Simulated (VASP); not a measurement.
What PBE and r²SCAN cost for Cs4Zn

The system is a crystal of composition Cs4Zn. A run at the r²SCAN level (5 atoms, 6×6×6 k mesh) finished in 39 min in VASP, with 1 MPI rank on a virtual AMD Turin.

Cell: 5 atoms, space group Pm-3m, edges of 7.699 Å, angles of 90°, 91.27 Å³ per atom. Single points, computed with VASP 6.6.1. Settings: a 6×6×6 k mesh; no spin polarisation.

Method  Basis                    Gap (eV)  Pressure (GPa)  Wall time  Hardware
PBE     PAW (Cs_sv, Zn), 520 eV  none      0.0             5.2 min    1 MPI rank, Intel Xeon
PBEsol  PAW (Cs_sv, Zn), 500 eV  none      −0.2            3.7 min    1 MPI rank, Intel Xeon
r²SCAN  PAW (Cs_sv, Zn), 520 eV  none      0.0             39 min     1 MPI rank, virtual AMD Turin

No ratio to PBE is drawn for r²SCAN, since the runs differ in hardware and settings. The time of r²SCAN includes a first step with PBE, which took 3.4 min. A busy host probably lengthened the run of r²SCAN.

Each step of the r²SCAN run was launched with:
    mpirun -np 1 vasp_std > vasp.out

Times are wall-clock times, each measured once on a shared host, where other jobs can slow it. Results belong to these settings; their convergence is not shown here.
